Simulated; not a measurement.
# Si10NO24: results and run times by method

The system is a supercell of composition Si10NO24 with a charge of −1 per cell. A run at the HSE06 level (35 atoms, 1×1×1 shifted k mesh) needed 49 s, on 8 threads of an Intel Xeon 6975P-C (Granite Rapids), building on an earlier run.

Cell: 35 atoms, edges of 7.454, 7.454 and 10.042 Å, angles of 70.3°, 70.3° and 71.4°, 13.75 Å³ per atom. Single points with forces, run with an electronic-structure code. Settings: a 1×1×1 shifted k mesh; spin-polarised; total moment held. Each one ran with 8 threads of an Intel Xeon 6975P-C (Granite Rapids).
- LDA (plane waves to 420 eV with PAW (an earlier set)): 3.8 s; gap 0.02 eV, largest force 1.296 eV/Å, net moment 2.00 μB
- PBE (plane waves to 550 eV with PAW (an earlier set)): 5.6 s; gap 0.05 eV, largest force 0.023 eV/Å, net moment 2.00 μB
- r²SCAN (plane waves to 500 eV with PAW (an earlier set)): 9.8 s; gap 0.07 eV, largest force 1.214 eV/Å, net moment 2.00 μB
- HSE06 (plane waves to 420 eV with PAW (an earlier set); started from an earlier run; also populations, field gradients and analysis of states): 49 s; gap 1.01 eV, largest force 2.695 eV/Å, net moment 2.00 μB

No ratio to PBE is drawn for r²SCAN or HSE06, since the runs differ in settings. From LDA to HSE06 the gap goes from 0.02 to 1.01 eV.

The HSE06 run was launched with `dft run input.yaml --threads 8 --pin off --max-ram 19783MiB --backend cpu --events-out ev --progress --plain --runs-dir out`.

Each time is the wall time of a single run on a shared host, where other jobs can slow it. The program was a development build of December 2026, and later builds may differ in speed. With spin, its times can include a search for a lower state. Gaps lie between the cell's highest filled and lowest empty level on the k mesh. The 1×1×1 mesh is coarse, and a denser one would cost more. Results belong to these settings; their convergence is not shown here.
